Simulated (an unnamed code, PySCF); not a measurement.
# C5H11: results and run times by method

C5H11 (SMILES CC[C](C)C) has 16 atoms, and is taken here as neutral and with spin multiplicity 2. A run at the CCSD(T)/def2-TZVPP level (309 basis functions) needed 37 s in the unnamed code, on one NVIDIA H100 GPU and 2 threads of an AMD EPYC 7R13 (Zen 3).

Neighbour distances: C–C 1.49 to 1.53 Å, C–H 1.09 to 1.10 Å. Single points, computed with the unnamed code. Settings: unrestricted. Each run used one NVIDIA H100 GPU and 2 threads of an AMD EPYC 7R13 (Zen 3).

| Method | Basis | Energy (hartree) | Correlation energy (hartree) | Dipole (D) | Wall time | Notes |
| --- | --- | --- | --- | --- | --- | --- |
| LDA | def2-TZVPP (309 functions) | −195.28068 | – | – | 13 s |  |
| BLYP-D4 | def2-TZVPP (309 functions) | −197.07740 | – | – | 13 s |  |
| B97M-V | def2-TZVPP (309 functions) | −197.18504 | – | – | 13 s |  |
| r²SCAN-D4 | def2-TZVPP (309 functions) | −197.05690 | – | 0.19 | 16 s | also forces |
| HSE06-D4 | def2-TZVPP (309 functions) | −196.92640 | – | – | 11 s |  |
| PBE0-D4 | def2-TZVPP (309 functions) | −196.94014 | – | – | 12 s |  |
| r²SCANh-D4 | def2-TZVPP (309 functions) | −197.05158 | – | – | 12 s |  |
| PBE-QIDH | def2-TZVPP (309 functions) | −196.90342 | – | – | 11 s | 5 frozen orbitals |
| MP2 | def2-QZVPP (615 functions) | −196.69812 | −0.90712 | – | 12 s | 5 frozen orbitals |
| RPA@PBE | def2-TZVPP (309 functions) | −197.20242 | −1.46976 | – | 6.0 s | 5 frozen orbitals |
| CCSD(T) | def2-TZVPP (309 functions) | −196.73291 | −0.95125 | – | 37 s | 5 frozen orbitals |

No ratio to LDA/def2-TZVPP is drawn for the higher levels, because of different settings or searches for a lower state.

Another geometry was used too. Neighbour distances: C–C 1.48 to 1.54 Å, C–H 1.09 to 1.10 Å. Single points, computed with PySCF 2.14.0. Settings: 6-31G* (92 functions); unrestricted. Hardware for each run: 1 thread of an Arm Neoverse V2.

| Method | Energy (hartree) | Dipole (D) | Notes |
| --- | --- | --- | --- |
| B3LYP | −197.10579 | 0.14 |  |
| B2PLYP | −196.83058 | – | 5 frozen orbitals |

The CCSD(T)/def2-TZVPP run was launched with `dft run in.yaml --threads 2 --pin off --events-out ev --progress --plain --max-ram 32768MiB --backend cuda --devices 0, --max-vram 18GiB`.

Each time is the wall time of a single run on a shared host, where other jobs can slow it. Other jobs may have used the GPU too. The unnamed code was a development build of December 2026, and later builds may differ in speed. Unless noted, its times include a search for a lower state from other starts. Results belong to these settings; their convergence is not shown here.
